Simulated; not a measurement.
What PBE and r²SCAN cost for SrPt2

The system is a crystal of composition SrPt2. A relaxation of cell and atoms at the r²SCAN level (6 atoms, 8×8×8 k mesh) took 28 s, on 1 thread of an AMD EPYC 9R45 (Zen 5).

Starting cell: 6 atoms, space group Fd-3m, edges of 5.537 Å, angles of 60°, 20.01 Å³ per atom. Relaxations of cell and atoms, run with an electronic-structure code. Settings: an 8×8×8 k mesh; no spin polarisation. Hardware for each run: 1 thread of an AMD EPYC 9R45 (Zen 5).

Method  Basis        Relaxed volume (Å³/atom)  Gap (eV)  Wall time
PBE     PAW, 420 eV  20.38                     none      23 s
r²SCAN  PAW, 500 eV  19.92                     none      28 s

No ratio is drawn from the two times, since the runs differ in settings.

The r²SCAN run was launched with:
    dft run input.yaml --threads 1 --pin off --max-ram 2560MiB --backend cpu --events-out ev --progress --plain --runs-dir out

Times are wall-clock times, each measured once on a shared host, where other jobs can slow it. The times of the program are those of a development build of December 2026. The results hold for the settings shown, and need not be converged.
